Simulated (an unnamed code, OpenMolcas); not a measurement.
# What B3LYP cost for C6H14S2

C6H14S2 (SMILES CCCSSCCC) has 22 atoms, and is taken here as neutral and with spin multiplicity 3, which need not be its ground state. A run at the B3LYP-D4/def2-TZVP level (344 basis functions) finished in 2.0 min in the unnamed code, on 4 threads of an Intel Xeon at 2.5 GHz (Skylake/Cascade Lake).

Neighbour distances: S–S 2.05 Å, C–S 1.84 Å, C–C 1.52 Å, C–H 1.09 to 1.10 Å. Single point with forces, computed with the unnamed code. Settings: def2-TZVP (344 functions); unrestricted. B3LYP-D4 took 2.0 min on 4 threads of an Intel Xeon at 2.5 GHz (Skylake/Cascade Lake). Result: energy −1033.50395 hartree, dipole 2.33 D.

Another geometry was used too. Neighbour distances: S–S 2.03 Å, C–S 1.83 to 1.84 Å, C–C 1.52 Å, C–H 1.09 Å. Single point, run with OpenMolcas 26.06. Settings: ANO-L-VDZP (190 functions); unrestricted; RICD fitting; PBE50. Result: energy −1032.95587 hartree, dipole 2.81 D.

The B3LYP-D4/def2-TZVP run was launched with `dft run input.yaml --threads 4 --pin off --max-ram 11264MiB --backend cpu --events-out ev --progress --plain --runs-dir out`.

Each time is the wall time of a single run on a host shared with other jobs, which makes it rough. The times of the unnamed code are those of a development build of December 2026. Unless noted, its times include a search for a lower state from other starts. Results belong to these settings; their convergence is not shown here.
